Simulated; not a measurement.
# Timings for C8H20N4Zr: PBE and PBE0

C8H20N4Zr has 33 atoms, and is taken here with a charge of −1 and with spin multiplicity 2. A run at the PBE0-D4/def2-SVP level (299 basis functions) finished in 71 s, on 4 threads of an Arm Neoverse V2. Every run below took under five minutes.

Neighbour distances: Zr–N 2.25 to 2.31 Å, Zr–C 2.24 to 2.66 Å, C–N 1.32 to 1.44 Å, C–H 1.10 to 1.12 Å. Single points, computed with an electronic-structure code. Settings: def2-SVP (299 functions); unrestricted; no search from other starts; core potential. Each one ran with 4 threads of an Arm Neoverse V2.
- PBE-D4 (started from an earlier run): 17 s; energy −581.95726 hartree
- PBE0-D4: 71 s; energy −581.98557 hartree

No ratio is drawn from the two times, since the runs differ in settings. The highest filled level lies above zero in at least one run, where the extra charge is then held only by the finite basis.

The PBE0-D4 run was launched with `dft run in.yaml --threads 4 --pin off --events-out ev --progress --plain --max-ram 6963MiB`.

Each time is the wall time of a single run on a host shared with other jobs, which makes it rough. The times of the program are those of a development build of December 2026. Results belong to these settings; their convergence is not shown here.
